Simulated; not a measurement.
# What HF and r²SCAN cost for C3H2Al

C3H2Al (SMILES C1[C-]2[Al+][C-]12) has 6 atoms, and is taken here with a charge of −1 and with spin multiplicity 1. A run at the r²SCAN-D4/def2-SVPD level (100 basis functions) needed 2.9 s, on 1 thread of an Arm Neoverse V1. Every run below took under ten seconds.

Neighbour distances: Al–C 1.98 to 1.99 Å, C–C 1.43 to 1.50 Å, C–H 1.11 Å. Single points, computed with an electronic-structure code. Each one ran with 1 thread of an Arm Neoverse V1.

| Method | Basis | Energy (hartree) | Wall time | Notes |
| --- | --- | --- | --- | --- |
| r²SCAN-D4 | def2-SVPD (100 functions) | −357.59795 | 2.9 s | no search from other starts |
| HF | STO-3G (26 functions) | −351.99211 | 0.12 s |  |

No cost ratio is given, since the runs differ in settings.

The r²SCAN-D4/def2-SVPD run was launched with `dft run input.yaml --threads 1 --pin off --max-ram 2610MiB --events-out events.jsonl --progress --plain --runs-dir runs`.

Times are wall-clock times, each measured once on a host shared with other jobs, which makes it rough. The times of the program are those of a development build of December 2026. Unless noted, its times include a search for a lower state from other starts. Results belong to these settings; their convergence is not shown here.
